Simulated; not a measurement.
The cost of calculations on CH3Co

CH3Co has 5 atoms, and is taken here with a charge of +1 and with spin multiplicity 6, which need not be its ground state. A run at the CCSDT(Q)/def2-SVP level (60 basis functions) took 15 s, on one NVIDIA H100 GPU and 2 threads of an AMD EPYC 7R13 (Zen 3). Every run below took under five minutes.

Neighbour distances: Co–C 2.01 Å, C–H 1.10 Å. Single points, computed with an electronic-structure code. Settings: def2-SVP (60 functions); unrestricted.

Method    Energy (hartree)  Correlation energy (hartree)  Wall time  Hardware                                            Notes
PBE       −1421.70736       –                             17 s       1 thread, AMD EPYC 7R13 (Zen 3)
r²SCAN    −1421.98392       –                             24 s       1 thread, AMD EPYC 7R13 (Zen 3)
HF        −1420.45978       –                             6.0 s      1 thread, AMD EPYC 7R13 (Zen 3)
B3LYP     −1422.05820       –                             18 s       1 thread, AMD EPYC 7R13 (Zen 3)
PBE0      −1421.74428       –                             20 s       1 thread, AMD EPYC 7R13 (Zen 3)
ωB97M-V   −1421.90557       –                             81 s       1 thread, AMD EPYC 7R13 (Zen 3)
B2PLYP    −1421.66221       –                             31 s       1 thread, AMD EPYC 7R13 (Zen 3)                     10 frozen orbitals
RPA@PBE   −1420.89341       −0.51505                      74 s       1 thread, AMD EPYC 7R13 (Zen 3)                     10 frozen orbitals
CCSD(T)   −1420.74800       −0.28822                      27 s       1 thread, AMD EPYC 7R13 (Zen 3)                     10 frozen orbitals
CCSDT(Q)  −1420.74886       −0.28908                      15 s       1 × NVIDIA H100 + 2 threads, AMD EPYC 7R13 (Zen 3)  10 frozen orbitals

No ratio to PBE is drawn for the higher levels, because of different hardware or searches for a lower state. CCSDT(Q) lies 0.86 millihartree below CCSD(T).

The CCSDT(Q) run was launched with:
    dft run in.yaml --threads 2 --pin off --events-out ev --progress --plain --max-ram 23808MiB --backend cuda --devices 0, --max-vram 18GiB

Times are wall-clock times, each measured once on a host shared with other jobs, which makes it rough. Other jobs may have used the GPU too. The program was a development build of December 2026, and later builds may differ in speed. Unless noted, its times include a search for a lower state from other starts. The results hold for the settings shown, and need not be converged.
